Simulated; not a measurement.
# How long does CCSD(T) take for C2H3O?

C2H3O has 6 atoms, and is taken here with a charge of −1 and with spin multiplicity 1. A run at the CCSD(T)/def2-TZVPPD level (165 basis functions) took 35 s, on 2 threads of an Arm Neoverse N1. Every run below took under a minute.

Neighbour distances: C–C 1.23 Å, O–H 0.96 to 1.02 Å, C–H 1.07 Å. No bond of normal length joins H2O and C2H, which come within 1.78 Å. Single points, computed with an electronic-structure code. Settings: def2-TZVPPD (165 functions). Each one ran with 2 threads of an Arm Neoverse N1.
- PBE-D4: 2.7 s; energy −153.06037 hartree
- r²SCAN-D4: 4.0 s; energy −153.15129 hartree
- B3LYP-D4: 2.5 s; energy −153.25492 hartree
- PBE0-D4: 2.6 s; energy −153.05880 hartree, HOMO–LUMO gap 6.01 eV
- ωB97M-V: 9.0 s; energy −153.18362 hartree
- CCSD(T) (3 frozen orbitals): 35 s; energy −152.94558 hartree, correlation energy −0.62711 hartree

At the same numerical settings on the same kind of machine, r²SCAN-D4 took about 1.5 times as long as PBE-D4, ωB97M-V about 3.3 times and CCSD(T) about 13 times.

The CCSD(T) run was launched with `dft run in.yaml --threads 2 --pin off --events-out ev --progress --plain --max-ram 5222MiB`.

Each time is the wall time of a single run on a host shared with other jobs, which makes it rough. The program was a development build of December 2026, and later builds may differ in speed. Unless noted, its times include a search for a lower state from other starts. Results belong to these settings; their convergence is not shown here.
